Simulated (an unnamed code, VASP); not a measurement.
# NH4F: results and run times by method

The system is a crystal of composition NH4F. A relaxation of cell and atoms at the r²SCAN+rVV10 level (6 atoms, 10×10×10 k mesh) took 12 s in the unnamed code, on 2 threads of an AMD EPYC 7R13 (Zen 3).

Starting cell: 6 atoms, space group I4/mmm, edges of 3.361 Å, angles of 116.3°, 116.3° and 96.5°, 4.69 Å³ per atom. Relaxation of cell and atoms, run with the unnamed code. Settings: plane waves to 500 eV with PAW; a 10×10×10 k mesh; no spin polarisation. r²SCAN+rVV10 took 12 s on 2 threads of an AMD EPYC 7R13 (Zen 3). Result: relaxed volume 4.72 Å³/atom, no gap.

The cell is the same as at the start above. Single point with forces, stress and fields on a grid, run with VASP 6.6.1. Settings: plane waves to 520 eV with PAW (F, H, N); a 6×6×6 k mesh; no spin polarisation; PBEsol with 1 MPI rank on an AMD EPYC 7R13 (Zen 3). Result: no gap, pressure −0.5 GPa.

The r²SCAN+rVV10 run was launched with `dft run input.yaml --threads 2 --pin off --max-ram 20275MiB --backend cpu --events-out ev --progress --plain --runs-dir out`.

Times are wall-clock times, each measured once on a shared host, where other jobs can slow it. The unnamed code was a development build of December 2026, and later builds may differ in speed. Results belong to these settings; their convergence is not shown here.
